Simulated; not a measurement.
# CH2BSi at 6 levels of theory: results, times and hardware

CH2BSi has 5 atoms, and is taken here with a charge of +1 and with spin multiplicity 1. A run at the CCSD(T)/def2-TZVPP level (132 basis functions) took 4.0 s, on 2 threads of an Arm Neoverse V2. Every run below took under ten seconds.

Neighbour distances: Si–C 1.76 Å, B–C 1.40 Å, C–H 1.10 Å, B–H 1.17 Å. Single points, computed with an electronic-structure code. Settings: def2-TZVPP (132 functions). Each one ran with 2 threads of an Arm Neoverse V2.
- PBE-D4: 0.80 s; energy −353.05915 hartree
- r²SCAN-D4: 1.6 s; energy −353.22532 hartree
- B3LYP-D4: 1.0 s; energy −353.33506 hartree
- PBE0-D4: 0.85 s; energy −353.09130 hartree, HOMO–LUMO gap 5.16 eV
- ωB97M-V: 3.4 s; energy −353.26032 hartree
- CCSD(T) (7 frozen orbitals): 4.0 s; energy −352.69503 hartree, correlation energy −0.35702 hartree

On like hardware and at like settings, ωB97M-V took about 2.1 times as long as r²SCAN-D4, and CCSD(T) about 2.4 times. No ratio to r²SCAN-D4 is drawn for PBE0-D4, because of a very short run.

The CCSD(T) run was launched with `dft run in.yaml --threads 2 --pin off --events-out ev --progress --plain --max-ram 4352MiB`.

Times are wall-clock times, each measured once on a shared host, where other jobs can slow it. The program was a development build of December 2026, and later builds may differ in speed. Unless noted, its times include a search for a lower state from other starts. Results belong to these settings; their convergence is not shown here.
